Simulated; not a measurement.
# How long does CCSD(T) take for CH5MgN?

CH5MgN (SMILES [CH2]1[NH2+][MgH-]1) has 8 atoms, and is taken here as neutral and with spin multiplicity 1. A run at the CCSD(T)/def2-TZVPP level (164 basis functions) finished in 27 s, on 2 threads of an Arm Neoverse V2. Every run below took under a minute.

Neighbour distances include: Mg–N 2.18 Å, Mg–C 2.07 Å, C–N 1.51 Å, Mg–H 1.62 Å. Single points, computed with an electronic-structure code. Each one ran with 2 threads of an Arm Neoverse V2.

| Method | Basis | Energy (hartree) | Wall time | Notes |
| --- | --- | --- | --- | --- |
| r²SCAN-D4 | def2-SVP (71 functions) | −295.66640 | 0.96 s | no search from other starts |
| HF | STO-3G (24 functions) | −291.12108 | 0.06 s |  |

No cost ratio is given, since the runs differ in settings.

Another geometry was used too. Neighbour distances include: Mg–N 2.18 Å, Mg–C 2.08 Å, C–N 1.52 Å, Mg–H 1.71 Å. Single point, computed with an electronic-structure code. Settings: def2-TZVPP (164 functions). CCSD(T) (3 frozen orbitals) took 27 s on 2 threads of an Arm Neoverse V2. Result: energy −295.48635 hartree, correlation energy −0.65787 hartree.

The CCSD(T)/def2-TZVPP run was launched with `dft run input.yaml --threads 2 --pin off --max-ram 4350MiB --events-out events.jsonl --progress --plain --runs-dir runs`.

Each time is the wall time of a single run on a shared host, where other jobs can slow it. The times of the program are those of a development build of December 2026. Unless noted, its times include a search for a lower state from other starts. Results belong to these settings; their convergence is not shown here.
